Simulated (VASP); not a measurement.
# Mo2PtTe2: results and run times by method

The system is a crystal of composition Mo2PtTe2. A run at the r²SCAN level (10 atoms, 6×6×8 k mesh) finished in 24 min in VASP, with 1 MPI rank on an Intel Xeon.

Cell: 10 atoms, space group P4/mbm, edges of 7.084, 7.084 and 3.883 Å, angles of 90°, 19.49 Å³ per atom. Single points with forces and stress, computed with VASP 6.6.1. Settings: a 6×6×8 k mesh; no spin polarisation.

| Method | Basis | Gap (eV) | Pressure (GPa) | Largest force (eV/Å) | Wall time | Hardware | Notes |
| --- | --- | --- | --- | --- | --- | --- | --- |
| PBE | PAW (Mo_sv, Pt, Te), 500 eV | none | −0.1 | 0.018 | 6.5 min | 1 MPI rank, AMD EPYC (Zen 5) | also fields on a grid |
| r²SCAN | PAW (Mo_sv, Pt, Te), 550 eV | none | −1.6 | 0.079 | 24 min | 1 MPI rank, Intel Xeon |  |

No ratio is drawn from the two times, since the runs differ in hardware and settings. The time of r²SCAN includes a first step with PBE, which took 6.6 min.

Each step of the r²SCAN run was launched with `mpirun -np 1 vasp_std > vasp.out`.

Times are wall-clock times, each measured once on a host shared with other jobs, which makes it rough. Results belong to these settings; their convergence is not shown here.
